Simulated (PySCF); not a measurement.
Timings for C5H6ClFO2: BP86 and PBE0

C5H6ClFO2 (SMILES C=CC(Cl)C(F)C(=O)O) has 15 atoms, and is taken here as neutral and with spin multiplicity 1. An NMR calculation at the PBE0/pcSseg-1 level (190 basis functions) needed 32 s in PySCF, on 1 thread of an Arm Neoverse V2. Every run below took under a minute.

Neighbour distances include: C–Cl 1.80 Å, C–F 1.37 Å, C–O 1.20 to 1.33 Å, C–C 1.32 to 1.54 Å. NMR calculations, run with PySCF 2.14.0 (with in-house routines). Settings: pcSseg-1 (190 functions); density fitting. Each run used 1 thread of an Arm Neoverse V2.

Method  Mean C shielding (ppm)  Mean H shielding (ppm)  HOMO–LUMO gap (eV)  Wall time  Notes
BP86    61.1                    25.54                   4.93                27 s       continuum solvent, tetrahydrofuran; also field gradients and a triplet excitation
PBE0    66.6                    25.87                   7.22                32 s       also fields on a grid

No cost ratio is given, since the runs differ in settings.

Each time is the wall time of a single run on a shared host, where other jobs can slow it. The results hold for the settings shown, and need not be converged.
